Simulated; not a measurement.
# Timings for C3H4N2: LDA, CCSD(T) and more

C3H4N2 (SMILES CN=C=C=N) has 9 atoms, and is taken here as neutral and with spin multiplicity 1. A run at the CCSD(T)/def2-TZVPP level (211 basis functions) took 1.9 min, on 2 threads of an Arm Neoverse V1. Every run below took under five minutes.

Neighbour distances: C–N 1.24 to 1.45 Å, C–C 1.29 Å, N–H 1.02 Å, C–H 1.09 Å. Single points, run with an electronic-structure code. Each one ran with 2 threads of an Arm Neoverse V1.

| Method | Basis | Energy (hartree) | Correlation energy (hartree) | HOMO–LUMO gap (eV) | Dipole (D) | Wall time | Notes |
| --- | --- | --- | --- | --- | --- | --- | --- |
| LDA | def2-TZVPP (211 functions) | −224.24988 | – | 1.37 | – | 1.5 s |  |
| BLYP-D4 | def2-TZVPP (211 functions) | −226.16115 | – | 1.52 | – | 2.5 s |  |
| B97M-V | def2-TZVPP (211 functions) | −226.19639 | – | 2.01 | – | 11 s |  |
| r²SCAN-D4 | def2-TZVPP (211 functions) | −226.08100 | – | 1.75 | 0.93 | 5.5 s | also forces |
| CAM-B3LYP-D4 | def2-TZVPP (211 functions) | −226.09556 | – | 6.10 | – | 3.4 s |  |
| HSE06-D4 | def2-TZVPP (211 functions) | −225.93006 | – | 2.84 | – | 3.4 s |  |
| PBE0-D4 | def2-TZVPP (211 functions) | −225.94191 | – | 3.62 | – | 3.0 s |  |
| PBE-QIDH | def2-TZVPP (211 functions) | −225.89016 | – | – | – | 7.5 s | 5 frozen orbitals |
| MP2 | def2-QZVPP (405 functions) | −225.73392 | −0.92630 | – | – | 28 s | 5 frozen orbitals |
| RPA@PBE | def2-TZVPP (211 functions) | −226.12127 | −1.37914 | – | – | 6.0 s | 5 frozen orbitals |
| CCSD(T) | def2-TZVPP (211 functions) | −225.73397 | −0.93612 | – | – | 1.9 min | 5 frozen orbitals |

At the same numerical settings on the same kind of machine, PBE-QIDH/def2-TZVPP took about 5.0 times as long as LDA/def2-TZVPP, RPA@PBE/def2-TZVPP about 4.0 times and CCSD(T)/def2-TZVPP about 78 times. No ratio to LDA/def2-TZVPP is drawn for r²SCAN-D4/def2-TZVPP or MP2/def2-QZVPP, since the runs differ in settings.

The CCSD(T)/def2-TZVPP run was launched with `dft run in.yaml --threads 2 --pin off --events-out ev --progress --plain --max-ram 4352MiB`.

Each time is the wall time of a single run on a host shared with other jobs, which makes it rough. The times of the program are those of a development build of December 2026. Unless noted, its times include a search for a lower state from other starts. The results hold for the settings shown, and need not be converged.
